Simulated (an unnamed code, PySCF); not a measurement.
C5H7O2P: results and run times by method

C5H7O2P (SMILES OCPc1ccco1) has 15 atoms, and is taken here as neutral and with spin multiplicity 1. A run at the CCSD(T)/def2-SVP level (151 basis functions) finished in 66 s in the unnamed code, on 2 threads of an Intel Xeon at 2.7 GHz.

Neighbour distances include: C–P 1.81 to 1.88 Å, C–O 1.34 to 1.40 Å, C–C 1.36 to 1.41 Å, P–H 1.40 Å. NMR calculations with field gradients, computed with PySCF 2.14.0 (with in-house routines). Settings: density fitting. Each one ran with 1 thread of an Arm Neoverse V2.

Method  Basis                     Mean C shielding (ppm)  Mean H shielding (ppm)  HOMO–LUMO gap (eV)  Notes
revPBE  pcseg-1 (151 functions)   73.4                    26.89                   4.17                also a triplet excitation
PBE0    pcSseg-1 (178 functions)  63.7                    26.68                   6.16                also fields on a grid

Another geometry was used too. Neighbour distances include: C–P 1.83 to 1.89 Å, C–O 1.36 to 1.40 Å, C–C 1.36 to 1.43 Å, P–H 1.43 Å. Single points, run with the unnamed code. Each run used 2 threads of an Intel Xeon at 2.7 GHz.

Method   Basis                       Energy (hartree)  Correlation energy (hartree)  Wall time  Notes
MP2      def2-TZVPP (357 functions)  −685.40440        −1.42899                      26 s       12 frozen orbitals
CCSD(T)  def2-SVP (151 functions)    −684.70793        −1.24898                      66 s       12 frozen orbitals

No ratio is drawn from the two times, since the runs differ in settings.

Another geometry was used too. Neighbour distances include: C–P 1.82 to 1.87 Å, C–O 1.34 to 1.40 Å, C–C 1.36 to 1.41 Å, P–H 1.40 Å. Single point, run with the unnamed code. Settings: def2-SVP (151 functions); no search from other starts. r²SCAN-D4 took 3.6 s on 2 threads of an Intel Xeon at 2.7 GHz. Result: energy −685.92285 hartree.

The CCSD(T)/def2-SVP run was launched with:
    dft run input.yaml --threads 2 --pin off --max-ram 5220MiB --events-out events.jsonl --progress --plain --runs-dir runs

Times are wall-clock times, each measured once on a shared host, where other jobs can slow it. The times of the unnamed code are those of a development build of December 2026. Unless noted, its times include a search for a lower state from other starts. Results belong to these settings; their convergence is not shown here.
